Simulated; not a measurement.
# Timings for NiCu3O3: PBE and r²SCAN

The system is a crystal of composition NiCu3O3. A run at the r²SCAN level (7 atoms, 8×8×8 k mesh) took 34 s, on 1 thread of an Intel Xeon 6975P-C (Granite Rapids). Every run below took under a minute.

Cell: 7 atoms, space group Pm-3m, edges of 4.189 Å, angles of 90°, 10.50 Å³ per atom. Single points with forces, stress and populations, computed with an electronic-structure code. Settings: spin-polarised. Each one ran with 1 thread of an Intel Xeon 6975P-C (Granite Rapids).

| Method | Basis | k mesh | Gap (eV) | Pressure (GPa) | Net moment (μB) | Wall time |
| --- | --- | --- | --- | --- | --- | --- |
| PBE | PAW, 420 eV | 6×6×6 | none | 0.0 | 1.94 | 49 s |
| r²SCAN | PAW, 500 eV | 8×8×8 | none | −5.8 | 2.17 | 34 s |

No cost ratio is given, since the runs differ in settings.

The r²SCAN run was launched with `dft run input.yaml --threads 1 --pin off --max-ram 2560MiB --backend cpu --events-out ev --progress --plain --runs-dir out`.

Each time is the wall time of a single run on a shared host, where other jobs can slow it. The program was a development build of December 2026, and later builds may differ in speed. With spin, its times can include a search for a lower state. Some runs may not have reached the lowest state. Results belong to these settings; their convergence is not shown here.
